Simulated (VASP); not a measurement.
# Zn4O4 at 2 levels of theory: results, times and hardware

The system is a slab of composition Zn4O4. A run at the r²SCAN level (8 atoms, 12×8×1 k mesh) finished in 44 min in VASP, with 1 MPI rank on an AMD EPYC (Zen 5).

Cell: 8 atoms, edges of 6.544, 6.544 and 18.750 Å, angles of 90°, 90° and 120°. Single point with forces, stress and fields on a grid, run with VASP 6.6.1. Settings: plane waves to 520 eV with PAW (O, Zn); a 6×6×1 k mesh; no spin polarisation. PBE-D3(BJ) took 7.4 min with 1 MPI rank on an AMD EPYC 7R13 (Zen 3). Result: gap 1.66 eV.

Another structure of this composition: 8 atoms, edges of 3.235, 5.212 and 19.736 Å, angles of 90°. Single point with forces and stress, run with VASP 6.6.1. Settings: plane waves to 580 eV with PAW (O, Zn); a 12×8×1 k mesh; no spin polarisation. r²SCAN took 44 min with 1 MPI rank on an AMD EPYC (Zen 5). Result: gap 1.67 eV, largest force 0.100 eV/Å.

The time of r²SCAN includes a first step with PBE, which took 13 min.

Each step of the r²SCAN run was launched with `mpirun -np 1 vasp_std > vasp.out`.

Each time is the wall time of a single run on a host shared with other jobs, which makes it rough. Gaps lie between the cell's highest filled and lowest empty level on the k mesh. The results hold for the settings shown, and need not be converged.
